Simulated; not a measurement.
# CH4MgS at 6 levels of theory: results, times and hardware

CH4MgS has 7 atoms, and is taken here as neutral and with spin multiplicity 1. A run at the CCSD(T)/def2-TZVPP level (161 basis functions) finished in 31 s, on 2 threads of an Arm Neoverse V2. Every run below took under a minute.

Neighbour distances include: Mg–S 2.68 Å, C–S 1.85 Å, Mg–C 2.08 Å, S–H 1.35 Å. Single points, computed with an electronic-structure code. Settings: def2-TZVPP (161 functions). Hardware for each run: 2 threads of an Arm Neoverse V2.

| Method | Energy (hartree) | Correlation energy (hartree) | HOMO–LUMO gap (eV) | Wall time | Notes |
| --- | --- | --- | --- | --- | --- |
| PBE-D4 | −638.42631 | – | – | 1.6 s |  |
| r²SCAN-D4 | −638.69815 | – | – | 3.5 s |  |
| B3LYP-D4 | −638.82993 | – | – | 2.3 s |  |
| PBE0-D4 | −638.48433 | – | 5.60 | 2.1 s |  |
| ωB97M-V | −638.71470 | – | – | 7.5 s |  |
| CCSD(T) | −637.95495 | −0.62736 | – | 31 s | 7 frozen orbitals |

On like hardware and at like settings, r²SCAN-D4 took about 2.1 times as long as PBE-D4, ωB97M-V about 4.6 times and CCSD(T) about 18 times.

The CCSD(T) run was launched with `dft run in.yaml --threads 2 --pin off --events-out ev --progress --plain --max-ram 4352MiB`.

Each time is the wall time of a single run on a shared host, where other jobs can slow it. The program was a development build of December 2026, and later builds may differ in speed. Unless noted, its times include a search for a lower state from other starts. The results hold for the settings shown, and need not be converged.
